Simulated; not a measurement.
# The cost of calculations on CH4AlFTe

CH4AlFTe (SMILES [F][AlH-]1[CH2][TeH+]1) has 8 atoms, and is taken here as neutral and with spin multiplicity 1. A run at the r²SCAN-D4/def2-SVP level (92 basis functions) needed 8.2 s, on 1 thread of an AMD EPYC (Zen 3). Every run below took under ten seconds.

Neighbour distances include: Al–Te 2.73 Å, C–Te 2.23 Å, Al–F 1.65 Å, Al–C 1.98 Å. Single points, computed with an electronic-structure code. Each one ran with 1 thread of an AMD EPYC (Zen 3).

| Method | Basis | Energy (hartree) | Wall time | Notes |
| --- | --- | --- | --- | --- |
| r²SCAN-D4 | def2-SVP (92 functions) | −650.68709 | 8.2 s | no search from other starts; core potential |
| HF | STO-3G (50 functions) | −6923.95210 | 2.3 s |  |

No ratio is drawn from the two times, since the runs differ in settings.

The r²SCAN-D4/def2-SVP run was launched with `dft run input.yaml --threads 1 --pin off --max-ram 2610MiB --events-out events.jsonl --progress --plain --runs-dir runs`.

Each time is the wall time of a single run on a host shared with other jobs, which makes it rough. The times of the program are those of a development build of December 2026. Unless noted, its times include a search for a lower state from other starts. The results hold for the settings shown, and need not be converged.
